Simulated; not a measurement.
# Timings for Ga4SbP3: PBE, HSE06 and more

The system is a crystal of composition Ga4SbP3. A run at the HSE06 level (8 atoms, 4×4×4 k mesh) needed 55 s, on one NVIDIA H100 GPU and 2 threads of an AMD EPYC 7R13 (Zen 3). Every run below took under a minute.

Cell: 8 atoms, space group P-43m, edges of 5.624 Å, angles of 90°, 22.23 Å³ per atom. Single points with forces, stress and bands on a path, computed with an electronic-structure code. Settings: a 4×4×4 k mesh; no spin polarisation.

| Method | Basis | Gap (eV) | Pressure (GPa) | Largest force (eV/Å) | Wall time | Hardware | Notes |
| --- | --- | --- | --- | --- | --- | --- | --- |
| PBE | PAW, 420 eV | 0.44 | 2.3 | 0.052 | 13 s | 2 threads, AMD EPYC 7R13 (Zen 3) | also fields on a grid |
| r²SCAN | PAW, 500 eV | 0.74 | 0.0 | 0.001 | 8.4 s | 2 threads, AMD EPYC 7R13 (Zen 3) |  |
| HSE06 | PAW, 420 eV | 1.09 | 0.4 | 0.005 | 55 s | 1 × NVIDIA H100 + 2 threads, AMD EPYC 7R13 (Zen 3) |  |
| PBE0 | PAW, 420 eV | 1.71 | 0.2 | 0.007 | 51 s | 1 × NVIDIA H100 + 2 threads, AMD EPYC 7R13 (Zen 3) |  |

No ratio to PBE is drawn for r²SCAN, HSE06 or PBE0, since the runs differ in hardware or settings. The gap is 0.65 eV wider with HSE06 than with PBE.

Starting cell: 8 atoms, space group P-43m, edges of 5.683 Å, angles of 90°, 22.94 Å³ per atom. Relaxation of cell and atoms, run with an electronic-structure code. Settings: plane waves to 500 eV with PAW; a 4×4×4 k mesh; no spin polarisation. r²SCAN took 28 s on 2 threads of an AMD EPYC 7R13 (Zen 3). Result: relaxed volume 22.23 Å³/atom, gap 0.74 eV.

The r²SCAN (relaxation) run was launched with `dft run input.yaml --threads 2 --pin off --max-ram 29491MiB --backend cpu --events-out ev --progress --plain --runs-dir out`.

Each time is the wall time of a single run on a shared host, where other jobs can slow it. Other jobs may have used the GPU too. The times of the program are those of a development build of December 2026. Gaps are read on the k mesh, which can miss the band edges. The results hold for the settings shown, and need not be converged.
